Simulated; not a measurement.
# What HF and r²SCAN cost for InSnSiNH4

InSnSiNH4 has 8 atoms, and is taken here as neutral and with spin multiplicity 1. A run at the r²SCAN-D4/def2-SVP level (104 basis functions) finished in 2.4 s, on 2 threads of an Arm Neoverse V1. Every run below took under ten seconds.

Neighbour distances include: Sn–Si 2.56 Å, In–N 2.20 Å, Si–N 1.60 Å, Sn–H 1.72 to 1.75 Å. Single points, run with an electronic-structure code. Each run used 2 threads of an Arm Neoverse V1.

| Method | Basis | Energy (hartree) | Wall time | Notes |
| --- | --- | --- | --- | --- |
| r²SCAN-D4 | def2-SVP (104 functions) | −750.99588 | 2.4 s | no search from other starts; core potential |
| HF | STO-3G (72 functions) | −11987.74201 | 1.4 s |  |

No cost ratio is given, since the runs differ in settings.

The r²SCAN-D4/def2-SVP run was launched with `dft run input.yaml --threads 2 --pin off --max-ram 4350MiB --events-out events.jsonl --progress --plain --runs-dir runs`.

Each time is the wall time of a single run on a shared host, where other jobs can slow it. The times of the program are those of a development build of December 2026. Unless noted, its times include a search for a lower state from other starts. The results hold for the settings shown, and need not be converged.
